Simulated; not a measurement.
# Al16N15 at 3 levels of theory: results, times and hardware

The system is a supercell of composition Al16N15 with a charge of +2 per cell. A run at the HSE06 level (31 atoms, 1×1×1 shifted k mesh) finished in 41 s, on one NVIDIA H100 GPU and 2 threads of an AMD EPYC 7R13 (Zen 3), building on an earlier run. Every run below took under a minute.

Cell: 31 atoms, edges of 6.260, 6.260 and 10.035 Å, angles of 90°, 90° and 120°, 10.98 Å³ per atom. Single points with forces, run with an electronic-structure code. Settings: a 1×1×1 shifted k mesh; spin-polarised; total moment held. Hardware for each run: one NVIDIA H100 GPU and 2 threads of an AMD EPYC 7R13 (Zen 3).
- PBE (plane waves to 550 eV with PAW (an earlier set)): 25 s; gap 1.14 eV, largest force 0.017 eV/Å, net moment 1.00 μB
- r²SCAN (plane waves to 500 eV with PAW (an earlier set)): 26 s; gap 1.63 eV, largest force 0.198 eV/Å, net moment 1.00 μB
- HSE06 (plane waves to 420 eV with PAW (an earlier set); started from an earlier run; also populations, field gradients and analysis of states): 41 s; gap 2.09 eV, largest force 0.277 eV/Å, net moment 1.00 μB

No ratio to PBE is drawn for r²SCAN or HSE06, since the runs differ in settings. At one k point in this cell, the results of HSE06 may be off.

Each time is the wall time of a single run on a host shared with other jobs, which makes it rough. Other jobs may have used the GPU too. The program was a development build of December 2026, and later builds may differ in speed. With spin, its times can include a search for a lower state. Gaps lie between the cell's highest filled and lowest empty level on the k mesh. The 1×1×1 mesh is coarse, and a denser one would cost more. Results belong to these settings; their convergence is not shown here.
